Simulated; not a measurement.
# The cost of calculations on BGeH5O

BGeH5O (SMILES [BH2][GeH2][OH]) has 8 atoms, and is taken here as neutral and with spin multiplicity 1. A run at the CCSD(T)/def2-TZVPP level (180 basis functions) needed 63 s, on 2 threads of an Arm Neoverse V1. Every run below took under five minutes.

Neighbour distances include: Ge–O 1.79 Å, B–Ge 2.05 Å, Ge–H 1.55 Å, O–H 0.96 Å. Single points, run with an electronic-structure code. Each run used 2 threads of an Arm Neoverse V1.

| Method | Basis | Energy (hartree) | Correlation energy (hartree) | HOMO–LUMO gap (eV) | Dipole (D) | Wall time | Notes |
| --- | --- | --- | --- | --- | --- | --- | --- |
| BLYP-D4 | def2-TZVPP (180 functions) | −2180.13182 | – | 3.21 | – | 1.9 s |  |
| revPBE-D4 | def2-TZVPP (180 functions) | −2179.91894 | – | 3.20 | – | 1.9 s |  |
| B97M-V | def2-TZVPP (180 functions) | −2179.70224 | – | 3.86 | – | 9.0 s |  |
| r²SCAN-D4 | def2-TZVPP (180 functions) | −2180.03462 | – | 3.86 | 1.07 | 4.8 s | also forces |
| BHLYP-D4 | def2-TZVPP (180 functions) | −2180.03794 | – | 8.08 | – | 2.9 s |  |
| HSE06-D4 | def2-TZVPP (180 functions) | −2179.71433 | – | 4.95 | – | 2.9 s |  |
| PBE0-D4 | def2-TZVPP (180 functions) | −2179.71995 | – | 5.74 | – | 2.9 s |  |
| B2PLYP | def2-TZVPP (180 functions) | −2179.65450 | – | – | – | 4.6 s | 11 frozen orbitals |
| MP2 | def2-QZVPP (353 functions) | −2178.79484 | −0.89407 | – | – | 19 s | 11 frozen orbitals |
| RPA@PBE | def2-TZVPP (180 functions) | −2178.79851 | −0.99588 | – | – | 4.5 s | 11 frozen orbitals |
| CCSD(T) | def2-TZVPP (180 functions) | −2178.50616 | −0.65260 | – | – | 63 s | 11 frozen orbitals |

On like hardware and at like settings, B2PLYP/def2-TZVPP took about 2.3 times as long as BLYP-D4/def2-TZVPP, RPA@PBE/def2-TZVPP about 2.3 times and CCSD(T)/def2-TZVPP about 32 times. No ratio to BLYP-D4/def2-TZVPP is drawn for r²SCAN-D4/def2-TZVPP or MP2/def2-QZVPP, since the runs differ in settings.

The CCSD(T)/def2-TZVPP run was launched with `dft run in.yaml --threads 2 --pin off --events-out ev --progress --plain --max-ram 4352MiB`.

Each time is the wall time of a single run on a shared host, where other jobs can slow it. The program was a development build of December 2026, and later builds may differ in speed. Unless noted, its times include a search for a lower state from other starts. The results hold for the settings shown, and need not be converged.
